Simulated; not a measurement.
# LiBa4Bi3O12: results and run times by method

The system is a crystal of composition LiBa4Bi3O12. A run at the r²SCAN level (20 atoms, 4×4×4 k mesh) took 53 s, on 1 thread of an Arm Neoverse V2.

Cell: 20 atoms, space group Im-3m, edges of 7.480 Å, angles of 109.5°, 16.11 Å³ per atom. Single points with forces, stress, populations and field gradients, computed with an electronic-structure code. Settings: a 4×4×4 k mesh; no spin polarisation. Each run used 1 thread of an Arm Neoverse V2.
- PBE (plane waves to 420 eV with PAW; also fields on a grid): 28 s; gap 0.22 eV, pressure −1.6 GPa, largest force 0.278 eV/Å
- r²SCAN (plane waves to 500 eV with PAW): 53 s; gap 0.58 eV, pressure −5.4 GPa, largest force 0.722 eV/Å

No cost ratio is given, since the runs differ in settings.

The r²SCAN run was launched with `dft run input.yaml --threads 1 --pin off --max-ram 2560MiB --backend cpu --events-out ev --progress --plain --runs-dir out`.

Each time is the wall time of a single run on a shared host, where other jobs can slow it. The times of the program are those of a development build of December 2026. Gaps are read on the k mesh, which can miss the band edges. Results belong to these settings; their convergence is not shown here.
